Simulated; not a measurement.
# How long does CCSD(T) take for GeClF?

GeClF has 3 atoms, and is taken here with a charge of −1 and with spin multiplicity 2. A run at the CCSD(T)/def2-TZVPP level (121 basis functions) took 20 s, on 1 thread of an Intel Xeon 6975P-C (Granite Rapids).

Neighbour distances: Ge–Cl 2.35 Å, Ge–F 1.82 Å. Single points, computed with an electronic-structure code. Settings: def2-TZVPP (121 functions); unrestricted. Each one ran with 1 thread of an Intel Xeon 6975P-C (Granite Rapids).

| Method | Energy (hartree) | Correlation energy (hartree) | Wall time | Notes |
| --- | --- | --- | --- | --- |
| PBE | −2636.63218 | – | 1.7 s |  |
| SVWN5 | −2631.97371 | – | 1.0 s |  |
| r²SCAN | −2637.14645 | – | 4.5 s |  |
| HF | −2634.47261 | – | 2.1 s |  |
| B3LYP | −2637.28972 | – | 3.0 s |  |
| PBE0-D4 | −2636.71900 | – | 2.9 s |  |
| ωB97M-V | −2637.06642 | – | 7.5 s |  |
| B2PLYP | −2636.67583 | – | 4.2 s | 15 frozen orbitals |
| MP2 | −2635.13967 | −0.66704 | 2.8 s | 15 frozen orbitals |
| CCSD(T) | −2635.18086 | −0.70822 | 20 s | 15 frozen orbitals |

No ratio to PBE is drawn for the higher levels, because of different settings or searches for a lower state. MP2 gives 94 % of the correlation energy of CCSD(T).

The CCSD(T) run was launched with `dft run job.yaml --threads 1 --pin off --max-ram 3480MiB --events-out events.jsonl --progress --plain --runs-dir runs`.

Each time is the wall time of a single run on a host shared with other jobs, which makes it rough. The program was a development build of December 2026, and later builds may differ in speed. Unless noted, its times include a search for a lower state from other starts. The results hold for the settings shown, and need not be converged.
